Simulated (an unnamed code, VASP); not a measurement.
# Timings for PtTeS: PBE, HSE06 and more

The system is a slab of composition PtTeS. A run at the HSE06 level (3 atoms, 6×6×1 k mesh) needed 2.4 min in the unnamed code, on 4 threads of an Arm Neoverse V2.

Cell: 3 atoms, edges of 3.773, 3.773 and 30.106 Å, angles of 90°, 90° and 120°. Single points with forces, stress and bands on a path, run with the unnamed code. Settings: no spin polarisation.

| Method | Basis | k mesh | Gap (eV) | Largest force (eV/Å) | Wall time | Hardware | Notes |
| --- | --- | --- | --- | --- | --- | --- | --- |
| PBE | PAW, 420 eV | 12×12×1 | 0.95 | 0.256 | 6.0 s | 4 threads, Arm Neoverse V2 |  |
| r²SCAN | PAW, 500 eV | 12×12×1 | 1.09 | 0.004 | 15 s | 4 threads, Arm Neoverse V2 | also fields on a grid |
| HSE06 | PAW, 420 eV | 6×6×1 | 1.49 | 0.313 | 2.4 min | 4 threads, Arm Neoverse V2 |  |
| HSE06 | PAW, 420 eV | 6×6×1 | 1.49 | 0.313 | 49 s | 1 × NVIDIA H100 + 2 threads, AMD EPYC 7R13 (Zen 3) | also fields on a grid |
| PBE0 | PAW, 420 eV | 6×6×1 | 2.15 | 0.308 | 1.9 min | 4 threads, Intel Xeon Platinum 8581C (Emerald Rapids) | also fields on a grid |

No ratio to PBE is drawn for the higher levels, since the runs differ in hardware or settings.

The cell is the same as above. Single points with forces, stress and fields on a grid, computed with VASP 6.6.1. Settings: plane waves to 520 eV with PAW (Pt, S, Te); a 6×6×1 k mesh; no spin polarisation. Hardware for each run: 1 MPI rank on an Intel Xeon Platinum 8259CL (Cascade Lake).

| Method | Gap (eV) | Largest force (eV/Å) |
| --- | --- | --- |
| PBE | 0.96 | 0.202 |
| r²SCAN | 1.10 | 0.029 |
| HSE06 | 1.48 | 0.357 |

From PBE to HSE06 the gap goes from 0.96 to 1.48 eV.

The starting cell is the same as above. Relaxation of the atoms and part of the cell, computed with the unnamed code. Further output: fields on a grid. Settings: plane waves to 420 eV with PAW; a 6×6×1 k mesh; no spin polarisation. HSE06 took 4.4 min on 4 threads of an Intel Xeon Platinum 8581C (Emerald Rapids). Result: gap 1.50 eV.

Another structure of this composition, at the start: 3 atoms, edges of 3.811, 3.811 and 30.106 Å, angles of 90°, 90° and 120°. Relaxations of the atoms and part of the cell, run with the unnamed code. Settings: a 12×12×1 k mesh; no spin polarisation. Hardware for each run: 4 threads of an Intel Xeon Platinum 8581C (Emerald Rapids).

| Method | Basis | Gap (eV) | Wall time |
| --- | --- | --- | --- |
| LDA | PAW, 420 eV | 0.85 | 15 s |
| r²SCAN | PAW, 500 eV | 1.09 | 36 s |

No cost ratio is given, since the runs differ in settings.

The HSE06 (unnamed code, single point, CPU) run was launched with `dft run input.yaml --threads 4 --pin off --max-ram 5529MiB --backend cpu --events-out ev --progress --plain --runs-dir out`.

Each time is the wall time of a single run on a host shared with other jobs, which makes it rough. Other jobs may have used the GPU too. The unnamed code was a development build of December 2026, and later builds may differ in speed. Gaps lie between the cell's highest filled and lowest empty level on the k mesh. Results belong to these settings; their convergence is not shown here.
